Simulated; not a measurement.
# AlSiH3F2 at 6 levels of theory: results, times and hardware

AlSiH3F2 has 7 atoms, and is taken here as neutral and with spin multiplicity 1. A run at the CCSD(T)/def2-TZVPP level (188 basis functions) finished in 16 s, on 2 threads of an AMD EPYC 9R45 (Zen 5). Every run below took under a minute.

Neighbour distances include: Al–Si 2.70 Å, Si–F 1.71 Å, Al–F 2.19 Å, Si–H 1.50 Å. Single points, run with an electronic-structure code. Settings: def2-TZVPP (188 functions). Hardware for each run: 2 threads of an AMD EPYC 9R45 (Zen 5).

| Method | Energy (hartree) | Correlation energy (hartree) | HOMO–LUMO gap (eV) | Wall time | Notes |
| --- | --- | --- | --- | --- | --- |
| PBE-D4 | −733.07750 | – | – | 0.75 s |  |
| r²SCAN-D4 | −733.40597 | – | – | 1.2 s |  |
| B3LYP-D4 | −733.60643 | – | – | 1.0 s |  |
| PBE0-D4 | −733.12292 | – | 3.64 | 1.0 s |  |
| ωB97M-V | −733.45930 | – | – | 2.9 s |  |
| CCSD(T) | −732.36652 | −0.76234 | – | 16 s | 12 frozen orbitals |

On like hardware and at like settings, ωB97M-V took about 2.4 times as long as r²SCAN-D4, and CCSD(T) about 13 times.

The CCSD(T) run was launched with `dft run in.yaml --threads 2 --pin off --events-out ev --progress --plain --max-ram 4352MiB`.

Each time is the wall time of a single run on a host shared with other jobs, which makes it rough. The program was a development build of December 2026, and later builds may differ in speed. Unless noted, its times include a search for a lower state from other starts. The results hold for the settings shown, and need not be converged.
